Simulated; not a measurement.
C6H8Br2N4Ni: results and run times by method

C6H8Br2N4Ni has 21 atoms, and is taken here as neutral and with spin multiplicity 3, which need not be its ground state. A run at the RPA@PBE/def2-TZVP level (499 basis functions) finished in 7.5 s, on one NVIDIA H100 GPU and 2 threads of an AMD EPYC 7R13 (Zen 3), building on an earlier run. Every run below took under ten seconds.

Neighbour distances include: Ni–Br 2.38 Å, Ni–N 1.97 Å, N–N 1.34 Å, C–N 1.35 Å. Single points, run with an electronic-structure code. Settings: unrestricted; no search from other starts. Hardware for each run: one NVIDIA H100 GPU and 2 threads of an AMD EPYC 7R13 (Zen 3).

Method     Basis                      Energy (hartree)  Correlation energy (hartree)  Dipole (D)  Wall time  Notes
PBE-D4     def2-TZVP (499 functions)  −7107.89140       –                             6.68        5.5 s      density fitting; started from an earlier run; also forces
revPBE-D4  def2-TZVP (499 functions)  −7108.82524       –                             –           3.8 s      density fitting; started from an earlier run
r²SCAN-D4  def2-TZVP (499 functions)  −7109.14345       –                             –           6.0 s      density fitting; started from an earlier run
HF         STO-3G (112 functions)     −7023.61911       –                             –           4.6 s
PBE0-D4    def2-TZVP (499 functions)  −7108.08203       –                             –           4.9 s      density fitting; started from an earlier run
MP2        def2-TZVP (499 functions)  −7104.51740       −2.86335                      –           7.5 s      33 frozen orbitals; started from an earlier run
RPA@PBE    def2-TZVP (499 functions)  −7105.73037       −4.34503                      –           7.5 s      33 frozen orbitals; started from an earlier run

No ratio to PBE-D4/def2-TZVP is drawn for the higher levels, since the runs differ in settings. ⟨S²⟩ of the unrestricted determinant reaches 3.55, against 2.00 for a pure spin state.

The RPA@PBE/def2-TZVP run was launched with:
    dft run in.yaml --threads 2 --pin off --events-out ev --progress --plain --max-ram 22528MiB --backend cuda --devices 0, --max-vram 18GiB

Each time is the wall time of a single run on a shared host, where other jobs can slow it. Other jobs may have used the GPU too. The times of the program are those of a development build of December 2026. Results belong to these settings; their convergence is not shown here.
